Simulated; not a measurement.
# The cost of calculations on LaGa35N35

The system is a supercell of composition LaGa35N35 with a charge of +3 per cell. A run at the HSE06 level (71 atoms, 1×1×1 shifted k mesh) needed 16 s, on one NVIDIA H100 GPU and 4 threads of an AMD EPYC 7R13 (Zen 3).

Cell: 71 atoms, edges of 9.656, 9.656 and 10.487 Å, angles of 90°, 90° and 120°, 11.93 Å³ per atom. Single points with forces, computed with an electronic-structure code. Settings: a 1×1×1 shifted k mesh; no spin polarisation. Each run used one NVIDIA H100 GPU and 4 threads of an AMD EPYC 7R13 (Zen 3).
- r²SCAN (plane waves to 500 eV with PAW (an earlier set)): 3.0 s; gap 1.95 eV, largest force 0.242 eV/Å
- HSE06 (plane waves to 420 eV with PAW (an earlier set)): 16 s; gap 2.57 eV, largest force 0.484 eV/Å

No cost ratio is given, since the runs differ in settings.

Each time is the wall time of a single run on a host shared with other jobs, which makes it rough. Other jobs may have used the GPU too. The program was a development build of December 2026, and later builds may differ in speed. Gaps lie between the cell's highest filled and lowest empty level on the k mesh. The 1×1×1 mesh is coarse, and a denser one would cost more. The results hold for the settings shown, and need not be converged.
